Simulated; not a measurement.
# The cost of calculations on CH5B2F

CH5B2F (SMILES BBCF) has 9 atoms, and is taken here as neutral and with spin multiplicity 1. A run at the CCSD(T)/def2-TZVPP level (194 basis functions) needed 43 s, on 2 threads of an Arm Neoverse V2. Every run below took under a minute.

Neighbour distances include: C–F 1.39 Å, B–C 1.55 Å, B–B 1.64 Å, C–H 1.10 Å. Single points, computed with an electronic-structure code. Settings: def2-TZVPP (194 functions). Each run used 2 threads of an Arm Neoverse V2.

| Method | Energy (hartree) | Correlation energy (hartree) | HOMO–LUMO gap (eV) | Wall time | Notes |
| --- | --- | --- | --- | --- | --- |
| PBE-D4 | −190.42546 | – | – | 1.4 s |  |
| r²SCAN-D4 | −190.56154 | – | – | 3.0 s |  |
| B3LYP-D4 | −190.69279 | – | – | 2.1 s |  |
| PBE0-D4 | −190.44780 | – | 6.81 | 1.9 s |  |
| ωB97M-V | −190.58415 | – | – | 6.0 s |  |
| CCSD(T) | −190.28320 | −0.67635 | – | 43 s | 4 frozen orbitals |

With matching settings and hardware, r²SCAN-D4 took about 2.2 times as long as PBE-D4, ωB97M-V about 4.5 times and CCSD(T) about 32 times.

The CCSD(T) run was launched with `dft run in.yaml --threads 2 --pin off --events-out ev --progress --plain --max-ram 4352MiB`.

Times are wall-clock times, each measured once on a host shared with other jobs, which makes it rough. The program was a development build of December 2026, and later builds may differ in speed. Unless noted, its times include a search for a lower state from other starts. Results belong to these settings; their convergence is not shown here.
